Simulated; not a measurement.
# How long does r²SCAN take for BaZn2?

The system is a crystal of composition BaZn2. A relaxation of cell and atoms at the r²SCAN level (6 atoms, 4×4×4 k mesh) needed 4.1 min, on 1 thread of a virtual AMD Turin (Zen 5). Every run below took under five minutes.

Starting cell: 6 atoms, space group P4_2/nmc, edges of 4.824, 4.824 and 6.945 Å, angles of 90°, 26.94 Å³ per atom. Relaxations of cell and atoms, run with an electronic-structure code. Settings: a 4×4×4 k mesh; no spin polarisation.
- PBE (plane waves to 420 eV with PAW): 3.1 min on 1 thread of an Arm Neoverse V2; relaxed volume 30.08 Å³/atom, no gap
- r²SCAN (plane waves to 500 eV with PAW): 4.1 min on 1 thread of a virtual AMD Turin (Zen 5); relaxed volume 28.85 Å³/atom, no gap

No cost ratio is given, since the runs differ in hardware and settings.

The r²SCAN run was launched with `dft run input.yaml --threads 1 --pin off --max-ram 3072MiB --backend cpu --events-out ev --progress --plain --runs-dir out`.

Each time is the wall time of a single run on a host shared with other jobs, which makes it rough. The program was a development build of December 2026, and later builds may differ in speed. Results belong to these settings; their convergence is not shown here.
